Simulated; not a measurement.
# The cost of calculations on Mg10Te10

The system is a slab of composition Mg10Te10. A run at the HSE06 level (20 atoms, 4×4×1 k mesh) needed 37 s, on one NVIDIA H100 GPU and 2 threads of an AMD EPYC 7R13 (Zen 3). Every run below took under a minute.

Cell: 20 atoms, edges of 4.610, 7.497 and 31.299 Å, angles of 90°. Single points, run with an electronic-structure code. Settings: plane waves to 420 eV with PAW (an earlier set); no spin polarisation. Hardware for each run: one NVIDIA H100 GPU and 2 threads of an AMD EPYC 7R13 (Zen 3).
- PBE (10×6×1 mesh; also forces): 5.8 s; gap 2.38 eV, largest force 0.010 eV/Å
- HSE06 (4×4×1 mesh): 37 s; gap 3.18 eV

No cost ratio is given, since the runs differ in settings.

Each time is the wall time of a single run on a shared host, where other jobs can slow it. Other jobs may have used the GPU too. The times of the program are those of a development build of December 2026. Gaps lie between the cell's highest filled and lowest empty level on the k mesh. The results hold for the settings shown, and need not be converged.
